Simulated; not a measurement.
What PBE0 and CCSD cost for C2H2Se

C2H2Se (SMILES C=C=[Se]) has 5 atoms, and is taken here as neutral and with spin multiplicity 3, which need not be its ground state. A run at the CCSD/x2c-TZVPPall level (138 basis functions) took 60 s, on 2 threads of an Arm Neoverse V1. Every run below took under five minutes.

Neighbour distances: C–Se 1.69 Å, C–C 1.30 Å, C–H 1.08 Å. Single points, run with an electronic-structure code. Settings: unrestricted. Hardware for each run: 2 threads of an Arm Neoverse V1.

Method    Basis                         Energy (hartree)  Correlation energy (hartree)  Wall time  Notes
PBE-QIDH  def2-TZVPD (149 functions)    −2478.14302       –                             8.5 s      11 frozen orbitals
CCSD      x2c-TZVPPall (138 functions)  −2505.51032       −0.56667                      60 s       11 frozen orbitals

No ratio is drawn from the two times, since the runs differ in settings.

Another geometry was used too. Neighbour distances: C–Se 1.70 Å, C–C 1.30 Å, C–H 1.08 Å. Single point, run with an electronic-structure code. Settings: def2-TZVPD (149 functions); unrestricted. PBE0 took 4.5 s on 2 threads of an Arm Neoverse V1. Result: energy −2478.48426 hartree.

The CCSD/x2c-TZVPPall run was launched with:
    dft run in.yaml --threads 2 --pin off --events-out ev --progress --plain --max-ram 4352MiB

Times are wall-clock times, each measured once on a shared host, where other jobs can slow it. The times of the program are those of a development build of December 2026. Unless noted, its times include a search for a lower state from other starts. Results belong to these settings; their convergence is not shown here.
